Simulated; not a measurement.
SnSiCl2 at 2 levels of theory: results, times and hardware

SnSiCl2 (SMILES Cl[Si](Cl)=[Sn]) has 4 atoms, and is taken here as neutral and with spin multiplicity 1. A run at the r²SCAN-D4/def2-SVP level (80 basis functions) finished in 1.5 s, on 2 threads of an Arm Neoverse V1.

Neighbour distances: Sn–Si 2.43 Å, Si–Cl 2.03 Å. Single points, run with an electronic-structure code. Each run used 2 threads of an Arm Neoverse V1.

Method     Basis                    Energy (hartree)  Wall time  Notes
r²SCAN-D4  def2-SVP (80 functions)  −1423.86141       1.5 s      no search from other starts; core potential
HF         STO-3G (54 functions)    −7158.06707       0.46 s

No cost ratio is given, since the runs differ in settings.

The r²SCAN-D4/def2-SVP run was launched with:
    dft run input.yaml --threads 2 --pin off --max-ram 4350MiB --events-out events.jsonl --progress --plain --runs-dir runs

Times are wall-clock times, each measured once on a host shared with other jobs, which makes it rough. The times of the program are those of a development build of December 2026. Unless noted, its times include a search for a lower state from other starts. The results hold for the settings shown, and need not be converged.
